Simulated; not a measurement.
C3H12BNO: results and run times by method

C3H12BNO (SMILES C[NH2+][B-](C)(C)O) has 18 atoms, and is taken here as neutral and with spin multiplicity 1. A run at the CCSD(T)/def2-SVP level (144 basis functions) needed 25 s, on 4 threads of an Arm Neoverse V2.

Neighbour distances include: C–N 1.46 Å, B–O 1.45 Å, B–N 1.71 Å, B–C 1.61 Å. Single points, computed with an electronic-structure code. Each run used 4 threads of an Arm Neoverse V2.

Method     Basis                       Energy (hartree)  Correlation energy (hartree)  HOMO–LUMO gap (eV)  Dipole (D)  Wall time  Notes
LDA        def2-TZVPP (354 functions)  −274.11669        –                             5.13                –           2.3 s
BLYP-D4    def2-TZVPP (354 functions)  −276.44742        –                             5.04                –           3.6 s
B97M-V     def2-TZVPP (354 functions)  −276.53515        –                             5.74                –           15 s
r²SCAN-D4  def2-TZVPP (354 functions)  −276.39305        –                             6.12                4.44        8.0 s      also forces
HSE06-D4   def2-TZVPP (354 functions)  −276.21421        –                             6.67                –           6.5 s
PBE0-D4    def2-TZVPP (354 functions)  −276.23136        –                             7.44                –           5.5 s
ωB97X-V    def2-TZVPP (354 functions)  −276.47181        –                             11.74               –           13 s
PBE-QIDH   def2-TZVPP (354 functions)  −276.18939        –                             –                   –           11 s       6 frozen orbitals
MP2        def2-TZVPP (354 functions)  −275.88710        −1.12613                      –                   –           7.0 s      6 frozen orbitals
RPA@PBE    def2-TZVPP (354 functions)  −276.55865        −1.85652                      –                   –           12 s       6 frozen orbitals
CCSD(T)    def2-SVP (144 functions)    −275.45571        −1.00622                      –                   –           25 s       6 frozen orbitals

With matching settings and hardware, PBE-QIDH/def2-TZVPP took about 4.5 times as long as LDA/def2-TZVPP, MP2/def2-TZVPP about 3.0 times and RPA@PBE/def2-TZVPP about 5.0 times. No ratio to LDA/def2-TZVPP is drawn for r²SCAN-D4/def2-TZVPP or CCSD(T)/def2-SVP, since the runs differ in settings.

The CCSD(T)/def2-SVP run was launched with:
    dft run in.yaml --threads 4 --pin off --events-out ev --progress --plain --max-ram 11315MiB

Each time is the wall time of a single run on a host shared with other jobs, which makes it rough. The times of the program are those of a development build of December 2026. Unless noted, its times include a search for a lower state from other starts. Results belong to these settings; their convergence is not shown here.
